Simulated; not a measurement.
How long does PBE0 take for Os2Ge3?

The system is a crystal of composition Os2Ge3. A run at the PBE0 level (20 atoms, 4×4×2 k mesh) finished in 4.3 min, on 6 threads of an Intel Xeon Platinum 8375C (Ice Lake). Every run below took under five minutes.

Starting cell: 20 atoms, space group P-4c2, edges of 5.713, 5.713 and 9.205 Å, angles of 90°, 15.02 Å³ per atom. Relaxations of cell and atoms, computed with an electronic-structure code. Settings: no spin polarisation.

Method  Basis                         k mesh  Relaxed volume (Å³/atom)  Gap (eV)  Wall time  Hardware
PBE     PAW, 420 eV                   4×4×2   15.87                     0.85      91 s       4 threads, Arm Neoverse V2
r²SCAN  PAW (an earlier set), 500 eV  6×6×4   15.51                     1.02      4.8 min    6 threads, Intel Xeon Platinum 8375C (Ice Lake)

No ratio is drawn from the two times, since the runs differ in hardware and settings.

Another cell: 20 atoms, space group P-4c2, edges of 5.774, 5.774 and 9.302 Å, angles of 90°, 15.51 Å³ per atom. Single point with forces, stress, DOS, Bader charges, populations and fields on a grid, run with an electronic-structure code. Settings: plane waves to 420 eV with PAW (an earlier set); a 4×4×2 k mesh; no spin polarisation. PBE0 took 4.3 min on 6 threads of an Intel Xeon Platinum 8375C (Ice Lake). Result: gap 2.04 eV, pressure −2.6 GPa, largest force 0.085 eV/Å.

The PBE0 run was launched with:
    dft run input.yaml --threads 6 --pin off --max-ram 14336MiB --backend cpu --events-out ev --progress --plain --runs-dir out

Times are wall-clock times, each measured once on a shared host, where other jobs can slow it. The times of the program are those of a development build of December 2026. Gaps are read on the k mesh, which can miss the band edges. The results hold for the settings shown, and need not be converged.
